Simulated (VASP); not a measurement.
# Timings for ReFe: PBE, r²SCAN and more

The system is a crystal of composition ReFe. A run at the r²SCAN level (2 atoms, 14×14×8 k mesh) finished in 4.2 min in VASP, with 1 MPI rank on an AMD EPYC (Zen 5).

Cell: 2 atoms, space group P-6m2, edges of 2.689, 2.689 and 4.140 Å, angles of 90°, 90° and 120°, 12.96 Å³ per atom. Single points with forces and stress, run with VASP 6.6.1.

| Method | Basis | k mesh | Gap (eV) | Pressure (GPa) | Net moment (μB) | Wall time | Hardware | Notes |
| --- | --- | --- | --- | --- | --- | --- | --- | --- |
| PBE | PAW (Fe, Re), 600 eV | 12×12×7 | none | −3.4 | 0.20 | 49 s | 1 MPI rank, Intel Xeon Platinum 8488C (Sapphire Rapids) | spin-polarised; also populations |
| PBEsol | PAW (Fe, Re), 520 eV | 21×21×12 | none | −13.2 | – | 98 s | 1 MPI rank, AMD EPYC 9R45 (Zen 5) | no spin polarisation |
| r²SCAN | PAW (Fe, Re), 660 eV | 14×14×8 | – | 0.9 | 1.40 | 4.2 min | 1 MPI rank, AMD EPYC (Zen 5) | spin-polarised; total moment held; also populations |

No ratio to PBE is drawn for r²SCAN, since the runs differ in hardware and settings. The time of r²SCAN includes a first step with PBE, which took 64 s.

The starting cell is the same as above. Relaxation of cell and atoms, run with VASP 6.6.1. Further output: populations. Settings: plane waves to 600 eV with PAW (Fe, Re); an 11×11×7 k mesh; spin-polarised. r²SCAN took 24 min with 1 MPI rank on an Intel Xeon 6975P-C (Granite Rapids). Result: relaxed volume 13.37 Å³/atom, no gap, net moment 2.26 μB.

Each step of the r²SCAN (single point) run was launched with `mpirun -np 1 vasp_std > vasp.out`.

Times are wall-clock times, each measured once on a shared host, where other jobs can slow it. The results hold for the settings shown, and need not be converged.
